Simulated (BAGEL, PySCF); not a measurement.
# What HF and ωB97X cost for C3HFO

C3HFO (SMILES O=C1[CH]C1=[F+]) has 6 atoms, and is taken here with a charge of +1 and with spin multiplicity 2. A run at the ωB97X-D3(BJ)/def2-TZVP level (161 basis functions) finished in 15 s in PySCF, on 1 thread of an Arm Neoverse N1. Every run below took under a minute.

Neighbour distances: C–F 1.25 Å, C–O 1.19 Å, C–C 1.32 to 1.45 Å, C–H 1.10 Å. Single point, computed with PySCF 2.14.0 (with in-house routines). Settings: def2-TZVP (161 functions); unrestricted; density fitting. ωB97X-D3(BJ) took 15 s on 1 thread of an Arm Neoverse N1. Result: energy −289.69220 hartree.

Another geometry was used too. Neighbour distances: C–F 1.32 Å, C–O 1.19 Å, C–C 1.34 to 1.45 Å, C–H 1.07 Å. Single point, computed with BAGEL 1.2.2. Settings: cc-pVDZ (75 functions); unrestricted; density fitting with qzvpp-jkfit. HF took 2.5 s on 1 thread of an Arm Neoverse V2. Result: energy −288.06904 hartree.

Each time is the wall time of a single run on a shared host, where other jobs can slow it. The results hold for the settings shown, and need not be converged.
